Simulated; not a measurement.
# The cost of calculations on Cs3I2

Cs3I2 has 5 atoms, and is taken here with a charge of +1 and with spin multiplicity 1. A run at the CCSD(T)/def2-TZVP level (187 basis functions) needed 4.2 min, on 4 threads of an Arm Neoverse V1, building on an earlier run.

Neighbour distances: Cs–Cs 5.21 to 5.22 Å, Cs–I 3.74 Å. Single points, computed with an electronic-structure code. Settings: def2-TZVP (187 functions); no search from other starts; core potential; started from an earlier run. Each one ran with 4 threads of an Arm Neoverse V1.

| Method | Energy (hartree) | Correlation energy (hartree) | HOMO–LUMO gap (eV) | Wall time | Notes |
| --- | --- | --- | --- | --- | --- |
| PBE-D4 | −655.99168 | – | 3.37 | 4.8 s | also forces |
| r²SCAN-D4 | −656.27108 | – | 4.25 | 8.0 s |  |
| HF | −653.05055 | – | 8.61 | 3.9 s |  |
| BHLYP-D4 | −655.75392 | – | 6.14 | 7.5 s |  |
| HSE06-D4 | −656.02441 | – | 4.24 | 6.0 s |  |
| PBE0-D4 | −656.03215 | – | 4.93 | 6.0 s |  |
| RPA@PBE | −654.72051 | −1.69905 | – | 11 s | 8 frozen orbitals |
| CCSD(T) | −654.34321 | −1.29263 | – | 4.2 min | 8 frozen orbitals |

No ratio to PBE-D4 is drawn for the higher levels, since the runs differ in settings.

The CCSD(T) run was launched with `dft run in.yaml --threads 4 --pin off --events-out ev --progress --plain --max-ram 4787MiB`.

Each time is the wall time of a single run on a host shared with other jobs, which makes it rough. The times of the program are those of a development build of December 2026. Results belong to these settings; their convergence is not shown here.
